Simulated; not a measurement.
The cost of calculations on CdInS2

The system is a crystal of composition CdInS2. A run at the r²SCAN level (4 atoms, 8×8×4 k mesh) took 19 s, on 2 threads of an Arm Neoverse V2.

Cell: 4 atoms, space group P-3m1, edges of 3.869, 3.869 and 6.811 Å, angles of 90°, 90° and 120°, 22.08 Å³ per atom. Single points with forces and stress, computed with an electronic-structure code. Settings: an 8×8×4 k mesh; no spin polarisation. Each one ran with 2 threads of an Arm Neoverse V2.

Method  Basis              Gap (eV)  Pressure (GPa)  Largest force (eV/Å)  Wall time  Notes
PBEsol  all-electron LAPW  none      −3.7            0.071                 9.7 s
RPBE    all-electron LAPW  none      2.2             0.024                 9.4 s
r²SCAN  PAW, 500 eV        none      −1.9            0.029                 19 s       also bands on a path, fields on a grid and band characters

No ratio to PBEsol is drawn for r²SCAN, since the runs differ in settings.

The r²SCAN run was launched with:
    dft run input.yaml --threads 2 --pin off --max-ram 5632MiB --backend cpu --events-out ev --progress --plain --runs-dir out

Each time is the wall time of a single run on a host shared with other jobs, which makes it rough. The program was a development build of December 2026, and later builds may differ in speed. The results hold for the settings shown, and need not be converged.
